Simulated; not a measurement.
# Timings for GeSiH3OCl3: r²SCAN, CCSD(T) and more

GeSiH3OCl3 (SMILES Cl[SiH2][O][GeH]([Cl])[Cl]) has 9 atoms, and is taken here as neutral and with spin multiplicity 1. A run at the CCSD(T)/def2-SVP level (133 basis functions) took 31 s, on 2 threads of an Arm Neoverse V2.

Neighbour distances include: Ge–Cl 2.13 to 2.14 Å, Ge–O 1.75 Å, Si–Cl 2.06 Å, Si–O 1.66 Å. Single points, computed with an electronic-structure code. Each run used 2 threads of an Arm Neoverse V2.

| Method | Basis | Energy (hartree) | Correlation energy (hartree) | Wall time | Notes |
| --- | --- | --- | --- | --- | --- |
| MP2 | def2-TZVPP (289 functions) | −3820.88920 | −1.16366 | 14 s | 30 frozen orbitals |
| CCSD(T) | def2-SVP (133 functions) | −3819.74290 | −0.96509 | 31 s | 30 frozen orbitals |

No ratio is drawn from the two times, since the runs differ in settings.

Another geometry was used too. Neighbour distances include: Ge–Cl 2.09 Å, Ge–O 1.74 Å, Si–Cl 2.00 Å, Si–O 1.63 Å. Single point, run with an electronic-structure code. Settings: def2-SVP (133 functions); no search from other starts. r²SCAN-D4 took 3.6 s on 2 threads of an Arm Neoverse V2. Result: energy −3823.32743 hartree, HOMO–LUMO gap 6.52 eV.

The CCSD(T)/def2-SVP run was launched with `dft run input.yaml --threads 2 --pin off --max-ram 6090MiB --events-out events.jsonl --progress --plain --runs-dir runs`.

Times are wall-clock times, each measured once on a shared host, where other jobs can slow it. The times of the program are those of a development build of December 2026. Unless noted, its times include a search for a lower state from other starts. The results hold for the settings shown, and need not be converged.
